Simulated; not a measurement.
# The cost of calculations on C3H6GeO3

C3H6GeO3 (SMILES C=C([O][GeH3])C(=O)O) has 13 atoms, and is taken here as neutral and with spin multiplicity 3, which need not be its ground state. A run at the PBE0/def2-SVPD level (215 basis functions) finished in 12 s, on 4 threads of an Arm Neoverse V1.

Neighbour distances include: Ge–O 1.82 Å, C–O 1.21 to 1.33 Å, C–C 1.34 to 1.49 Å, Ge–H 1.53 to 1.54 Å. Single point, run with an electronic-structure code. Settings: def2-SVPD (215 functions); unrestricted. PBE0 took 12 s on 4 threads of an Arm Neoverse V1. Result: energy −2419.36542 hartree.

Another geometry was used too. Neighbour distances include: Ge–O 1.80 Å, C–O 1.21 to 1.34 Å, C–C 1.34 to 1.48 Å, Ge–H 1.50 Å. Single point, computed with an electronic-structure code. Settings: def2-SVP (146 functions); unrestricted; no search from other starts. r²SCAN-D4 took 5.1 s on 4 threads of an Arm Neoverse V1. Result: energy −2419.79517 hartree.

The PBE0/def2-SVPD run was launched with `dft run input.yaml --threads 4 --pin off --max-ram 7830MiB --events-out events.jsonl --progress --plain --runs-dir runs`.

Each time is the wall time of a single run on a host shared with other jobs, which makes it rough. The times of the program are those of a development build of December 2026. Unless noted, its times include a search for a lower state from other starts. The results hold for the settings shown, and need not be converged.
